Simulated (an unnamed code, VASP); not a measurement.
How long does r²SCAN take for MoAl2As4?

The system is a crystal of composition MoAl2As4. A relaxation of cell and atoms at the r²SCAN+rVV10 level (7 atoms, 6×6×4 k mesh) finished in 3.7 min in the unnamed code, on 4 threads of an Arm Neoverse V1.

Starting cell: 7 atoms, space group Cm, edges of 6.329, 6.329 and 6.938 Å, angles of 122.6°, 122.6° and 34.8°, 18.69 Å³ per atom. Relaxation of cell and atoms, computed with the unnamed code. Settings: plane waves to 500 eV with PAW; a 6×6×4 k mesh; no spin polarisation. r²SCAN+rVV10 took 3.7 min on 4 threads of an Arm Neoverse V1. Result: relaxed volume 19.02 Å³/atom, no gap.

The cell is the same as at the start above. Single point with forces and stress, computed with VASP 6.6.1. Settings: plane waves to 500 eV with PAW (Al, As, Mo_sv); a 6×6×4 k mesh; no spin polarisation; PBEsol. Result: no gap, pressure 0.3 GPa, largest force 0.018 eV/Å.

The r²SCAN+rVV10 run was launched with:
    dft run input.yaml --threads 4 --pin off --max-ram 4608MiB --backend cpu --events-out ev --progress --plain --runs-dir out

Each time is the wall time of a single run on a host shared with other jobs, which makes it rough. The unnamed code was a development build of December 2026, and later builds may differ in speed. Results belong to these settings; their convergence is not shown here.
